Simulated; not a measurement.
# The cost of calculations on C3H11GeN

C3H11GeN has 16 atoms, and is taken here with a charge of +1 and with spin multiplicity 2. A run at the B3LYP-D3(BJ)/cc-pVTZ-DK level (317 basis functions) needed 91 s, on 4 threads of an Arm Neoverse V1. Every run below took under five minutes.

Neighbour distances include: Ge–N 1.85 Å, C–N 1.45 Å, C–C 1.51 Å, Ge–H 1.54 to 1.55 Å. Single points with forces, computed with an electronic-structure code. Settings: cc-pVTZ-DK (317 functions). Each run used 4 threads of an Arm Neoverse V1.

| Method | Energy (hartree) | Wall time | Notes |
| --- | --- | --- | --- |
| B97M-V | −2273.83031 | 24 s | unrestricted; no search from other starts |
| B3LYP-D3(BJ) | −2274.40848 | 91 s | restricted open-shell |

No ratio is drawn from the two times, since the runs differ in settings.

The B3LYP-D3(BJ) run was launched with `dft run in.yaml --threads 4 --pin off --events-out ev --progress --plain --max-ram 11315MiB`.

Times are wall-clock times, each measured once on a shared host, where other jobs can slow it. The program was a development build of December 2026, and later builds may differ in speed. Unless noted, its times include a search for a lower state from other starts. The results hold for the settings shown, and need not be converged.
